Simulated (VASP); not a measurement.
# Pt (Fm-3m) in VASP: notebook, part 2 of 2

VASP 6.6.1. The steps go on from the part before.

### 4 Elastic constants, RPBE+D3(BJ) (17.34 Å³/atom)

This run uses another cell than the first one, of 17.34 Å³/atom.

Input file INCAR:

```
PREC = Accurate
ENCUT = 570
EDIFF = 1E-8
ISMEAR = -1
SIGMA = 0.1
LREAL = False
LASPH = True
NELM = 120
ALGO = Normal
ISIF = 3
LWAVE = False
LCHARG = False
GGA = RP
IVDW = 12
NBANDS = 15
IBRION = 6
NFREE = 2
POTIM = 0.015
NSW = 1
GGA_COMPAT = False
```

Input file KPOINTS:

```
Automatic mesh
0
Gamma
  8 8 8
```

Input file POSCAR:

```
Pt
1.0
    0.0000000000      2.0544144450      2.0544144450
    2.0544144450      0.0000000000      2.0544144450
    2.0544144450      2.0544144450      0.0000000000
Pt
1
Direct
    0.0000000000      0.0000000000      0.0000000000
```

Potentials or basis: VASP PAW PBE potentials, release 64 (Pt_sv_GW).

Run with:

```sh
> cat potpaw_PBE.64/Pt_sv_GW/POTCAR > POTCAR
> mpirun -np 1 vasp_std > vasp.out
```

OUTCAR:

```text
PREC = Accurate
   ENCUT = 570
   EDIFF = 1E-8
   ISMEAR = -1
   LREAL = False
   LASPH = True
   NELM = 120
   ISIF = 3
   GGA = RP
   IVDW = 12
   IBRION = 6
   NFREE = 2
   POTIM = 0.015
   NSW = 1
 IVDW          = 12

 ion  position               nearest neighbor table
   1  0.000  0.000  0.000-

  LATTYP: Found a face centered cubic cell.
 ALAT       =     4.1088288900

  Lattice vectors:

 A1 = (   0.0000000000,   2.0544144450,   2.0544144450)
 A2 = (   2.0544144450,   0.0000000000,   2.0544144450)
 A3 = (   2.0544144450,   2.0544144450,   0.0000000000)

Analysis of symmetry for initial positions (statically):
[... 861 lines left out ...]
  y     0.00000     0.00000    -0.00000    -0.00000     0.00000     0.00000
  z     0.00000     0.00000    -0.00000     0.00000    -0.00000    -0.00000

 INTERNAL STRAIN TENSORS FROM DISPLACED ATOMS
 ============================================

 INTERNAL STRAIN TENSOR FOR ION    1 for displacements in x,y,z  (eV/Angst):
          X           Y           Z          XY          YZ          ZX
  --------------------------------------------------------------------------------
  x     0.00000     0.00000     0.00000     0.00000     0.00000     0.00000
  y     0.00000     0.00000     0.00000     0.00000     0.00000     0.00000
  z     0.00000     0.00000     0.00000     0.00000     0.00000     0.00000

 Eigenvectors and eigenvalues of the dynamical matrix
 ----------------------------------------------------

   1 f  =    0.000000 THz     0.000000 2PiTHz    0.000000 cm-1     0.000000 meV
             X         Y         Z           dx          dy          dz
      0.000000  0.000000  0.000000     1.000000    0.000000    0.000000

   2 f  =    0.000000 THz     0.000000 2PiTHz    0.000000 cm-1     0.000000 meV
             X         Y         Z           dx          dy          dz
      0.000000  0.000000  0.000000     0.000000    1.000000    0.000000

   3 f  =    0.000000 THz     0.000000 2PiTHz    0.000000 cm-1     0.000000 meV
             X         Y         Z           dx          dy          dz
      0.000000  0.000000  0.000000     0.000000    0.000000    1.000000

--------------------------------------------------------------------------------------------------------

 ELASTIC MODULI CONTR FROM IONIC RELAXATION (kBar)
 Direction    XX          YY          ZZ          XY          YZ          ZX
 --------------------------------------------------------------------------------
 XX           0.0000      0.0000      0.0000      0.0000      0.0000      0.0000
 YY           0.0000      0.0000      0.0000      0.0000      0.0000      0.0000
 ZZ           0.0000      0.0000      0.0000      0.0000      0.0000      0.0000
 XY           0.0000      0.0000      0.0000      0.0000      0.0000      0.0000
 YZ           0.0000      0.0000      0.0000      0.0000      0.0000      0.0000
 ZX           0.0000      0.0000      0.0000      0.0000      0.0000      0.0000
 --------------------------------------------------------------------------------

 TOTAL ELASTIC MODULI (kBar)
 Direction    XX          YY          ZZ          XY          YZ          ZX
 --------------------------------------------------------------------------------
 XX        2112.5823   1044.9932   1044.9932      0.0000     -0.0000     -0.0000
 YY        1044.9932   2112.5823   1044.9932      0.0000      0.0000      0.0000
 ZZ        1044.9932   1044.9932   2112.5823      0.0000      0.0000     -0.0000
 XY           0.0000      0.0000      0.0000    669.5960     -0.0000      0.0000
 YZ          -0.0000      0.0000      0.0000     -0.0000    669.5960      0.0000
 ZX          -0.0000      0.0000     -0.0000      0.0000      0.0000    669.5960
 --------------------------------------------------------------------------------
```

stdout:

```text
POSCAR found type information on POSCAR Pt
 POSCAR found :  1 types and       1 ions
 scaLAPACK will be used
 -----------------------------------------------------------------------------
|                                                                             |
|                                                                             |
|     You enforced a specific xc type in the INCAR file but a different       |
|     I HOPE YOU KNOW WHAT YOU ARE DOING!                                     |
|                                                                             |
 -----------------------------------------------------------------------------

 LDA part: xc-table for (Slater+PW92), standard interpolation
 POSCAR, INCAR and KPOINTS ok, starting setup
 FFT: planning ... GRIDC
 FFT: planning ... GRID_SOFT
 FFT: planning ... GRID
 WAVECAR not read
 entering main loop
 Found     1 degrees of freedom:
 Adding 6 more for cell shape distortion
 Finite differences POTIM= 0.01500 DOF=   7
 bond charge predicted
 Finite differences progress:
 bond charge predicted
 Finite differences progress:
 bond charge predicted
 Finite differences progress:
 bond charge predicted
 Finite differences progress:
 bond charge predicted
 Finite differences progress:
 bond charge predicted
 Finite differences progress:
 bond charge predicted
 Finite differences progress:
 bond charge predicted
 Finite differences progress:
 bond charge predicted
 Finite differences progress:
 bond charge predicted
 Finite differences progress:
 bond charge predicted
 Finite differences progress:
 bond charge predicted
 Finite differences progress:
 bond charge predicted
 Finite differences progress:
 bond charge predicted
 Finite differences progress:
```

Wall time 3.7 min (1 thread of Intel Xeon Platinum 8259CL at 2.50GHz (Skylake/Cascade Lake), shared host); peak memory 0.21 GiB.

What came out:

| Quantity | Value |
| --- | --- |
| Elastic constants C11, C12, C44 | 154, 47, 67 GPa |
| Voigt bulk modulus | 83 GPa |
| Dispersion energy per atom | -3.691 eV |

Elastic tensor in Voigt notation (GPa, in the Cartesian axes of the cell as first typed):
```
154  47  47   0   0   0
 47 154  47   0   0   0
 47  47 154   0   0   0
  0   0   0  67   0   0
  0   0   0   0  67   0
  0   0   0   0   0  67
```

Clamped-ion elastic tensor (GPa):
```
154  47  47   0   0   0
 47 154  47   0   0   0
 47  47 154   0   0   0
  0   0   0  67   0   0
  0   0   0   0  67   0
  0   0   0   0   0  67
```

On the elastic constants: the cell is under a tension of 57.1 GPa (a pressure of −57.1 GPa), the mean of the first three numbers on the first "in kB" line of OUTCAR. By the convention of its IBRION = 6 tables, VASP leaves the pressure out of the nine constants of the upper-left block (C11, C12, …, C33). The slopes of stress against strain, which give the moduli and decide stability, include it. So 57.1 GPa was taken from those nine, and the others, such as C44, are unchanged. That makes C11 154 GPa in place of 211, and the Voigt bulk modulus 83 GPa in place of 140. The table in the OUTCAR excerpt is as VASP printed it.

Caveat: the cell is under stress, which shifts elastic constants; the dispersion term is far too large for a dense solid, which distorts pressure and volume; the PAW data sets were made with another functional, which shifts forces and pressure a little; spin-orbit coupling is left out, which moves the levels of the heavy elements.

### 5 Summary

```csv
task,level,potentials or basis,cell,k mesh,cutoff (eV),smearing,tolerance level,purpose,dipole correction,ions in elastic constants,V0 of scaled cells (Å³/atom),B0 (GPa)
equation of state,optB86b-vdW,"VASP PAW PBE potentials, release 64 (Pt)","a = 2.773 Å, angles 60.0°, 1 atom",16 × 16 × 16,300,methfessel-paxton of order 2 0.1 eV,standard,equation of state,-,-,15.39,267
equation of state,optB86b-vdW,"VASP PAW PBE potentials, release 64 (Pt)","a = 2.773 Å, angles 60.0°, 1 atom",23 × 23 × 23,600,methfessel-paxton of order 2 0.05 eV,standard,equation of state,-,-,15.40,267
elastic constants,RPBE+D3(BJ),"VASP PAW PBE potentials, release 64 (Pt_sv_GW)","a = 2.905 Å, angles 60.0°, 1 atom",8 × 8 × 8,570,fermi-dirac 0.1 eV,-,-,no,relaxed,-,-
```

Alike in all rows: no spin polarisation.

Caveats: the PAW data sets were made with another functional, which shifts forces and pressure a little; spin-orbit coupling is left out, which moves the levels of the heavy elements; the cell is under stress, which shifts elastic constants (at least some runs); the dispersion term is far too large for a dense solid, which distorts pressure and volume (at least some runs).

Total energies depend on the potentials used, so only differences within one code and one set of settings carry meaning.
